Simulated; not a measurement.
# What BLYP and CCSD(T) cost for C2H4ClNO

C2H4ClNO (SMILES N=C(Cl)CO) has 9 atoms, and is taken here as neutral and with spin multiplicity 1. A run at the CCSD(T)/def2-TZVPP level (222 basis functions) needed 2.9 min, on 2 threads of an Arm Neoverse V2.

Neighbour distances include: C–Cl 1.75 Å, C–O 1.39 Å, C–N 1.25 Å, C–C 1.50 Å. Single points, run with an electronic-structure code. Hardware for each run: 2 threads of an Arm Neoverse V2.

| Method | Basis | Energy (hartree) | Correlation energy (hartree) | HOMO–LUMO gap (eV) | Dipole (D) | Wall time | Notes |
| --- | --- | --- | --- | --- | --- | --- | --- |
| BLYP-D4 | def2-TZVPP (222 functions) | −668.83459 | – | 4.71 | – | 2.8 s |  |
| revPBE-D4 | def2-TZVPP (222 functions) | −668.76097 | – | 4.71 | – | 3.3 s |  |
| B97M-V | def2-TZVPP (222 functions) | −668.73157 | – | 5.55 | – | 14 s |  |
| r²SCAN-D4 | def2-TZVPP (222 functions) | −668.74114 | – | 5.26 | 1.58 | 7.0 s | also forces |
| BHLYP-D4 | def2-TZVPP (222 functions) | −668.76629 | – | 10.31 | – | 4.0 s |  |
| HSE06-D4 | def2-TZVPP (222 functions) | −668.48233 | – | 6.65 | – | 4.1 s |  |
| PBE0-D4 | def2-TZVPP (222 functions) | −668.50080 | – | 7.45 | – | 3.9 s |  |
| B2PLYP | def2-TZVPP (222 functions) | −668.59151 | – | – | – | 7.5 s | 9 frozen orbitals |
| MP2 | def2-QZVPP (418 functions) | −668.01173 | −1.03407 | – | – | 29 s | 9 frozen orbitals |
| RPA@PBE | def2-TZVPP (222 functions) | −668.41361 | −1.51633 | – | – | 8.0 s | 9 frozen orbitals |
| CCSD(T) | def2-TZVPP (222 functions) | −667.98995 | −1.03445 | – | – | 2.9 min | 9 frozen orbitals |

On like hardware and at like settings, B2PLYP/def2-TZVPP took about 2.7 times as long as BLYP-D4/def2-TZVPP, RPA@PBE/def2-TZVPP about 2.9 times and CCSD(T)/def2-TZVPP about 62 times. No ratio to BLYP-D4/def2-TZVPP is drawn for r²SCAN-D4/def2-TZVPP or MP2/def2-QZVPP, since the runs differ in settings.

The CCSD(T)/def2-TZVPP run was launched with `dft run in.yaml --threads 2 --pin off --events-out ev --progress --plain --max-ram 4352MiB`.

Each time is the wall time of a single run on a host shared with other jobs, which makes it rough. The program was a development build of December 2026, and later builds may differ in speed. Unless noted, its times include a search for a lower state from other starts. Results belong to these settings; their convergence is not shown here.
